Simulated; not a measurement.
The cost of calculations on Sc2AlN3

The system is a crystal of composition Sc2AlN3. A run at the r²SCAN level (6 atoms, 12×12×12 k mesh) finished in 20 s, on 2 threads of an Arm Neoverse V1. Every run below took under a minute.

Cell: 6 atoms, space group I4/mmm, edges of 6.858 Å, angles of 153.8°, 153.8° and 37.4°, 10.49 Å³ per atom. Single points with forces, stress and bands on a path, computed with an electronic-structure code. Settings: a 12×12×12 k mesh; no spin polarisation. Each run used 2 threads of an Arm Neoverse V1.

Method  Basis        Gap (eV)  Pressure (GPa)  Largest force (eV/Å)  Wall time
PBE     PAW, 420 eV  0.28      2.9             0.074                 8.7 s
r²SCAN  PAW, 500 eV  0.67      0.0             0.001                 20 s

No cost ratio is given, since the runs differ in settings.

The r²SCAN run was launched with:
    dft run input.yaml --threads 2 --pin off --max-ram 3686MiB --backend cpu --events-out ev --progress --plain --runs-dir out

Times are wall-clock times, each measured once on a host shared with other jobs, which makes it rough. The program was a development build of December 2026, and later builds may differ in speed. Gaps are read on the k mesh, which can miss the band edges. Results belong to these settings; their convergence is not shown here.
